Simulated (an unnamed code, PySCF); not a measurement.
# How long does CCSD(T) take for C4H7Cl3?

C4H7Cl3 (SMILES CCCC(Cl)(Cl)Cl) has 14 atoms, and is taken here as neutral and with spin multiplicity 1. A run at the CCSD(T)/def2-SVP level (145 basis functions) took 29 s in the unnamed code, on 4 threads of an Arm Neoverse V1.

Neighbour distances: C–Cl 1.78 Å, C–C 1.52 to 1.53 Å, C–H 1.09 Å. NMR calculations, computed with PySCF 2.14.0 (with in-house routines). Settings: density fitting. Hardware for each run: 1 thread of an Arm Neoverse V1.

| Method | Basis | Mean C shielding (ppm) | Mean H shielding (ppm) | HOMO–LUMO gap (eV) | Notes |
| --- | --- | --- | --- | --- | --- |
| OLYP | aug-cc-pVDZ (236 functions) | 136.6 | 29.96 | 5.44 |  |
| PBE0 | pcSseg-1 (175 functions) | 130.6 | 30.05 | 8.05 | also field gradients |

Another geometry was used too. Neighbour distances: C–Cl 1.80 Å, C–C 1.53 Å, C–H 1.10 Å. Single points, run with the unnamed code. Hardware for each run: 4 threads of an Arm Neoverse V1.

| Method | Basis | Energy (hartree) | Correlation energy (hartree) | Wall time | Notes |
| --- | --- | --- | --- | --- | --- |
| MP2 | def2-TZVPP (348 functions) | −1535.39510 | −1.27018 | 11 s | 19 frozen orbitals |
| CCSD(T) | def2-SVP (145 functions) | −1534.56771 | −1.08914 | 29 s | 19 frozen orbitals |

No cost ratio is given, since the runs differ in settings.

Another geometry was used too. Neighbour distances: C–Cl 1.78 to 1.79 Å, C–C 1.52 to 1.53 Å, C–H 1.09 Å. Single point, computed with the unnamed code. Settings: def2-SVP (145 functions); no search from other starts. r²SCAN-D4 took 2.1 s on 4 threads of an Arm Neoverse V1. Result: energy −1536.50964 hartree.

The CCSD(T)/def2-SVP run was launched with `dft run input.yaml --threads 4 --pin off --max-ram 7830MiB --events-out events.jsonl --progress --plain --runs-dir runs`.

Times are wall-clock times, each measured once on a host shared with other jobs, which makes it rough. The unnamed code was a development build of December 2026, and later builds may differ in speed. Unless noted, its times include a search for a lower state from other starts. The results hold for the settings shown, and need not be converged.
